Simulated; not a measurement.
C2H7AlS2 at 11 levels of theory: results, times and hardware

C2H7AlS2 has 12 atoms, and is taken here as neutral and with spin multiplicity 1. A run at the CCSD(T)/def2-TZVPP level (286 basis functions) finished in 3.4 min, on 4 threads of an Arm Neoverse V1. Every run below took under five minutes.

Neighbour distances include: S–S 2.08 Å, Al–S 2.26 to 2.40 Å, C–S 1.80 Å, Al–C 1.95 Å. Single points, computed with an electronic-structure code. Hardware for each run: 4 threads of an Arm Neoverse V1.

Method     Basis                       Energy (hartree)  Correlation energy (hartree)  HOMO–LUMO gap (eV)  Dipole (D)  Wall time  Notes
LDA        def2-TZVPP (286 functions)  −1114.79752       –                             3.70                –           1.8 s
revPBE-D4  def2-TZVPP (286 functions)  −1119.16861       –                             3.82                –           2.9 s
B97M-V     def2-TZVPP (286 functions)  −1119.10599       –                             4.40                –           13 s
r²SCAN-D4  def2-TZVPP (286 functions)  −1119.23288       –                             4.22                2.83        7.0 s      also forces
HSE06-D4   def2-TZVPP (286 functions)  −1118.85185       –                             5.16                –           5.5 s
PBE0-D4    def2-TZVPP (286 functions)  −1118.87834       –                             5.94                –           4.7 s
ωB97X-V    def2-TZVPP (286 functions)  −1119.17556       –                             10.42               –           12 s
B2PLYP     def2-TZVPP (286 functions)  −1118.90700       –                             –                   –           7.5 s      17 frozen orbitals
MP2        def2-QZVPP (534 functions)  −1117.79033       −0.85390                      –                   –           32 s       17 frozen orbitals
RPA@PBE    def2-TZVPP (286 functions)  −1118.20508       −1.36464                      –                   –           6.5 s      17 frozen orbitals
CCSD(T)    def2-TZVPP (286 functions)  −1117.79642       −0.89334                      –                   –           3.4 min    17 frozen orbitals

With matching settings and hardware, B2PLYP/def2-TZVPP took about 4.1 times as long as LDA/def2-TZVPP, RPA@PBE/def2-TZVPP about 3.6 times and CCSD(T)/def2-TZVPP about 110 times. No ratio to LDA/def2-TZVPP is drawn for r²SCAN-D4/def2-TZVPP or MP2/def2-QZVPP, since the runs differ in settings.

The CCSD(T)/def2-TZVPP run was launched with:
    dft run in.yaml --threads 4 --pin off --events-out ev --progress --plain --max-ram 10444MiB

Each time is the wall time of a single run on a host shared with other jobs, which makes it rough. The times of the program are those of a development build of December 2026. Unless noted, its times include a search for a lower state from other starts. Results belong to these settings; their convergence is not shown here.
